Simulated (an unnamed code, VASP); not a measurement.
# PtSe2 at 2 levels of theory: results, times and hardware

The system is a crystal of composition PtSe2. A relaxation of cell and atoms at the r²SCAN+rVV10 level (6 atoms, 4×4×6 k mesh) needed 47 min in VASP, with 1 MPI rank on an AMD EPYC (Zen 5).

Starting cell: 6 atoms, space group Pnnm, edges of 5.357, 5.907 and 3.884 Å, angles of 90°, 20.48 Å³ per atom. Relaxation of cell and atoms, run with VASP 6.6.1. Settings: plane waves to 600 eV with PAW (Pt, Se); a 4×4×6 k mesh; no spin polarisation. r²SCAN+rVV10 took 47 min with 1 MPI rank on an AMD EPYC (Zen 5). Result: relaxed volume 20.83 Å³/atom, no gap.

The time of r²SCAN+rVV10 includes a first step with PBE, which took 65 s.

Starting cell: 12 atoms, space group P1, edges of 5.446, 5.948 and 7.751 Å, angles of 90.3°, 91.2° and 90.8°, 20.92 Å³ per atom. Relaxation of cell and atoms, run with the unnamed code. Further output: fields on a grid. Settings: plane waves to 420 eV with PAW; a 4×4×2 k mesh; no spin polarisation; PBEsol. Result: relaxed volume 19.84 Å³/atom, no gap.

Each step of the r²SCAN+rVV10 run was launched with `mpirun -np 1 vasp_std > vasp.out`.

Times are wall-clock times, each measured once on a shared host, where other jobs can slow it. The unnamed code was a development build of December 2026. The results hold for the settings shown, and need not be converged.
